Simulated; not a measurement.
# Timings for CH5B3: PBE, CCSD(T) and more

CH5B3 (SMILES BB=CB) has 9 atoms, and is taken here as neutral and with spin multiplicity 1. A run at the CCSD(T)/def2-TZVPP level (194 basis functions) needed 6.4 min, on 2 threads of an Arm Neoverse V2. Every run below took under ten minutes.

Neighbour distances: B–C 1.40 to 1.53 Å, B–B 1.66 Å, C–H 1.15 Å, B–H 1.20 to 1.22 Å. The geometry need not be a minimum. Single points with forces, run with an electronic-structure code. Settings: def2-TZVPP (194 functions). Hardware for each run: 2 threads of an Arm Neoverse V2.
- PBE-D4: 1.9 s; energy −115.41010 hartree, dipole 1.62 D
- r²SCAN-D4: 3.3 s; energy −115.51670 hartree, dipole 1.69 D
- PBE0-D4: 2.5 s; energy −115.43532 hartree, HOMO–LUMO gap 4.52 eV, dipole 1.80 D
- ωB97M-V: 7.5 s; energy −115.52809 hartree, dipole 2.00 D
- CCSD(T) (4 frozen orbitals): 6.4 min; energy −115.29250 hartree, correlation energy −0.51281 hartree

At the same numerical settings on the same kind of machine, r²SCAN-D4 took about 1.7 times as long as PBE-D4, ωB97M-V about 4.0 times and CCSD(T) about 200 times.

The CCSD(T) run was launched with `dft run in.yaml --threads 2 --pin off --events-out ev --progress --plain --max-ram 3481MiB`.

Each time is the wall time of a single run on a shared host, where other jobs can slow it. The times of the program are those of a development build of December 2026. Unless noted, its times include a search for a lower state from other starts. The results hold for the settings shown, and need not be converged.
